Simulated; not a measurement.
# How long does r²SCAN take for CH5BeNaSn?

CH5BeNaSn (SMILES [BeH2-][Sn+]([CH3])[Na]) has 9 atoms, and is taken here as neutral and with spin multiplicity 1. A run at the r²SCAN-D4/def2-SVP level (89 basis functions) finished in 0.92 s, on 2 threads of an Intel Xeon 6975P-C (Granite Rapids). Every run below took under ten seconds.

Neighbour distances include: Na–Sn 2.97 Å, Sn–C 2.25 Å, Be–Sn 2.41 Å, C–H 1.09 Å. Single points, computed with an electronic-structure code. Each run used 2 threads of an Intel Xeon 6975P-C (Granite Rapids).
- r²SCAN-D4 (def2-SVP, 89 functions; no search from other starts; core potential): 0.92 s; energy −432.30940 hartree
- HF (STO-3G, 51 functions): 0.30 s; energy −6177.85117 hartree

No ratio is drawn from the two times, since the runs differ in settings.

The r²SCAN-D4/def2-SVP run was launched with `dft run input.yaml --threads 2 --pin off --max-ram 4350MiB --events-out events.jsonl --progress --plain --runs-dir runs`.

Each time is the wall time of a single run on a host shared with other jobs, which makes it rough. The times of the program are those of a development build of December 2026. Unless noted, its times include a search for a lower state from other starts. Results belong to these settings; their convergence is not shown here.
